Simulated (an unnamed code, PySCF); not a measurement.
# C4H8F2O2 at 5 levels of theory: results, times and hardware

C4H8F2O2 (SMILES COC(C)OC(F)F) has 16 atoms, and is taken here as neutral and with spin multiplicity 1. A run at the CCSD(T)/def2-SVP level (152 basis functions) finished in 62 s in the unnamed code, on 4 threads of an Arm Neoverse V1.

Neighbour distances: C–F 1.34 to 1.36 Å, C–O 1.34 to 1.44 Å, C–C 1.52 Å, C–H 1.09 to 1.11 Å. NMR calculations with field gradients, computed with PySCF 2.14.0 (with in-house routines). Settings: density fitting. Hardware for each run: 1 thread of an Arm Neoverse V2.

| Method | Basis | Mean C shielding (ppm) | Mean H shielding (ppm) | HOMO–LUMO gap (eV) | Notes |
| --- | --- | --- | --- | --- | --- |
| HCTH407 | IGLO-II (224 functions) | 106.6 | 28.73 | 7.07 |  |
| PBE0 | pcSseg-1 (176 functions) | 108.0 | 28.38 | 9.62 | also fields on a grid |

Another geometry was used too. Neighbour distances: C–F 1.35 to 1.36 Å, C–O 1.34 to 1.44 Å, C–C 1.50 Å, C–H 1.10 to 1.11 Å. Single points, computed with the unnamed code. Hardware for each run: 4 threads of an Arm Neoverse V1.

| Method | Basis | Energy (hartree) | Correlation energy (hartree) | Wall time | Notes |
| --- | --- | --- | --- | --- | --- |
| MP2 | def2-TZVPP (360 functions) | −506.59219 | −1.64653 | 11 s | 8 frozen orbitals |
| CCSD(T) | def2-SVP (152 functions) | −505.72219 | −1.38016 | 62 s | 8 frozen orbitals |

No cost ratio is given, since the runs differ in settings.

Another geometry was used too. Neighbour distances: C–F 1.36 Å, C–O 1.32 to 1.46 Å, C–C 1.52 Å, C–H 1.09 to 1.10 Å. Single point, computed with the unnamed code. Settings: def2-SVP (152 functions); no search from other starts. r²SCAN-D4 took 2.0 s on 4 threads of an Arm Neoverse V1. Result: energy −506.73561 hartree.

The CCSD(T)/def2-SVP run was launched with `dft run input.yaml --threads 4 --pin off --max-ram 7830MiB --events-out events.jsonl --progress --plain --runs-dir runs`.

Times are wall-clock times, each measured once on a host shared with other jobs, which makes it rough. The unnamed code was a development build of December 2026, and later builds may differ in speed. Unless noted, its times include a search for a lower state from other starts. Results belong to these settings; their convergence is not shown here.
